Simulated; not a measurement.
# Timings for CH2FNaS: PBE0 and CCSD(T)

CH2FNaS has 6 atoms, and is taken here as neutral and with spin multiplicity 1. A run at the CCSD(T)/def2-TZVPP level (164 basis functions) took 2.1 min, on 2 threads of an AMD EPYC (Zen 3). Every run below took under five minutes.

Neighbour distances include: Na–S 2.53 Å, C–S 1.78 Å, Na–F 2.17 Å, Na–C 2.80 Å. Single points, computed with an electronic-structure code. Hardware for each run: 2 threads of an AMD EPYC (Zen 3).

| Method | Basis | Energy (hartree) | Correlation energy (hartree) | HOMO–LUMO gap (eV) | Dipole (D) | Wall time | Notes |
| --- | --- | --- | --- | --- | --- | --- | --- |
| PBE0 | def2-TZVPD (176 functions) | −699.36513 | – | 3.96 | 6.43 | 18 s | also forces |
| CCSD(T) | def2-TZVPP (164 functions) | −698.78744 | −0.82671 | – | – | 2.1 min | 8 frozen orbitals |

No cost ratio is given, since the runs differ in settings.

The CCSD(T)/def2-TZVPP run was launched with `dft run input.yaml --threads 2 --pin off --max-ram 4350MiB --events-out events.jsonl --progress --plain --runs-dir runs`.

Times are wall-clock times, each measured once on a host shared with other jobs, which makes it rough. The program was a development build of December 2026, and later builds may differ in speed. Unless noted, its times include a search for a lower state from other starts. The results hold for the settings shown, and need not be converged.
